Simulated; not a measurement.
# The cost of calculations on AgSi48O96

The system is a supercell of composition AgSi48O96 with a charge of −1 per cell. A run at the HSE06 level (145 atoms, 1×1×1 k mesh) needed 7.7 min, on 8 threads of an Arm Neoverse V2, building on an earlier run. Every run below took under ten minutes.

Cell: 145 atoms, edges of 11.362, 14.372 and 14.189 Å, angles of 90°, 90° and 108.4°, 15.16 Å³ per atom. Single points with forces, run with an electronic-structure code. Settings: no spin polarisation. Each one ran with 8 threads of an Arm Neoverse V2.
- PBE (plane waves to 420 eV with PAW (an earlier set); 2×2×2 shifted mesh; started from an earlier run; also populations and analysis of states): 3.8 min; gap 1.74 eV, largest force 0.097 eV/Å
- r²SCAN (plane waves to 500 eV with PAW (an earlier set); 1×1×1 mesh): 36 s; gap 1.82 eV, largest force 0.339 eV/Å
- HSE06 (plane waves to 420 eV with PAW (an earlier set); 1×1×1 mesh; started from an earlier run; also populations and analysis of states): 7.7 min; gap 2.27 eV, largest force 0.397 eV/Å

No ratio to PBE is drawn for r²SCAN or HSE06, since the runs differ in settings.

The HSE06 run was launched with `dft run input.yaml --threads 8 --pin off --max-ram 19783MiB --backend cpu --events-out ev --progress --plain --runs-dir out`.

Times are wall-clock times, each measured once on a host shared with other jobs, which makes it rough. The program was a development build of December 2026, and later builds may differ in speed. Gaps lie between the cell's highest filled and lowest empty level on the k mesh. The results hold for the settings shown, and need not be converged.
